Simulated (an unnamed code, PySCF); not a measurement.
# Timings for C4H6ClF: r²SCAN and more

C4H6ClF (SMILES CC=CC(F)Cl) has 12 atoms, and is taken here as neutral and with spin multiplicity 1. A run at the r²SCAN-D4/def2-SVP level (118 basis functions) took 0.96 s in the unnamed code, on 2 threads of an Intel Xeon 6975P-C (Granite Rapids).

Neighbour distances: C–Cl 1.81 Å, C–F 1.36 Å, C–C 1.33 to 1.49 Å, C–H 1.08 to 1.09 Å. Single points, run with the unnamed code. Each one ran with 2 threads of an Intel Xeon 6975P-C (Granite Rapids).

| Method | Basis | Energy (hartree) | Wall time | Notes |
| --- | --- | --- | --- | --- |
| r²SCAN-D4 | def2-SVP (118 functions) | −715.54757 | 0.96 s | no search from other starts |
| HF | STO-3G (40 functions) | −705.69229 | 0.14 s |  |

No cost ratio is given, since the runs differ in settings.

Another geometry was used too. Neighbour distances: C–Cl 1.81 Å, C–F 1.36 Å, C–C 1.33 to 1.49 Å, C–H 1.08 to 1.10 Å. NMR calculation with field gradients and a triplet excitation, computed with PySCF 2.14.0 (with in-house routines). Settings: pcSseg-1 (139 functions); density fitting; continuum solvent, dichloromethane; HCTH407. Result: mean C shielding 84.1 ppm, mean H shielding 27.33 ppm, HOMO–LUMO gap 4.99 eV.

The r²SCAN-D4/def2-SVP run was launched with `dft run input.yaml --threads 2 --pin off --max-ram 4350MiB --events-out events.jsonl --progress --plain --runs-dir runs`.

Times are wall-clock times, each measured once on a shared host, where other jobs can slow it. The times of the unnamed code are those of a development build of December 2026. Unless noted, its times include a search for a lower state from other starts. Results belong to these settings; their convergence is not shown here.
